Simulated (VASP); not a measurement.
# The cost of calculations on CsRb

The system is a crystal of composition CsRb. A relaxation of cell and atoms at the r²SCAN level (2 atoms, 4×4×3 k mesh) finished in 14 min in VASP, with 1 MPI rank on an AMD EPYC (Zen 5).

Starting cell: 2 atoms, space group Cmmm, edges of 5.227, 5.227 and 8.390 Å, angles of 90°, 90° and 108.9°, 108.40 Å³ per atom. Relaxations of cell and atoms, run with VASP 6.6.1. Settings: no spin polarisation.
- LDA (plane waves to 500 eV with PAW (Cs_sv, Rb_sv); 4×4×2 mesh): 4.1 min with 1 MPI rank on an Intel Xeon Platinum 8481C (Sapphire Rapids); relaxed volume 86.32 Å³/atom, no gap
- PBEsol (plane waves to 500 eV with PAW (Cs_sv, Rb_sv); 9×9×5 mesh): 6.3 min with 1 MPI rank on an Intel Xeon; relaxed volume 96.29 Å³/atom, no gap
- r²SCAN (plane waves to 550 eV with PAW (Cs_sv, Rb_sv); 4×4×3 mesh): 14 min with 1 MPI rank on an AMD EPYC (Zen 5); relaxed volume 110.01 Å³/atom, no gap

No ratio to LDA is drawn for r²SCAN, since the runs differ in hardware and settings. The time of r²SCAN includes a first relaxation with PBE, which took 3.0 min.

Each step of the r²SCAN run was launched with `mpirun -np 1 vasp_std > vasp.out`.

Each time is the wall time of a single run on a shared host, where other jobs can slow it. The results hold for the settings shown, and need not be converged.
